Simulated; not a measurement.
# Timings for AlHSO5: PBE and r²SCAN

The system is a crystal of composition AlHSO5. A run at the r²SCAN level (16 atoms, 5×5×4 k mesh) took 22 s, on 1 thread of an AMD EPYC 9R14 (Zen 4). Every run below took under a minute.

Cell: 16 atoms, space group C2/c, edges of 5.096, 5.096 and 7.075 Å, angles of 109.9°, 109.9° and 90.8°, 10.04 Å³ per atom. Single points with forces, stress, populations and field gradients, computed with an electronic-structure code. Settings: a 5×5×4 k mesh; no spin polarisation. Hardware for each run: 1 thread of an AMD EPYC 9R14 (Zen 4).
- PBE (plane waves to 420 eV with PAW): 12 s; gap 5.74 eV, pressure 1.4 GPa, largest force 0.291 eV/Å
- r²SCAN (plane waves to 500 eV with PAW): 22 s; gap 6.51 eV, pressure −5.2 GPa, largest force 0.484 eV/Å

No cost ratio is given, since the runs differ in settings.

The r²SCAN run was launched with `dft run input.yaml --threads 1 --pin off --max-ram 3072MiB --backend cpu --events-out ev --progress --plain --runs-dir out`.

Times are wall-clock times, each measured once on a shared host, where other jobs can slow it. The program was a development build of December 2026, and later builds may differ in speed. Gaps are read on the k mesh, which can miss the band edges. The results hold for the settings shown, and need not be converged.
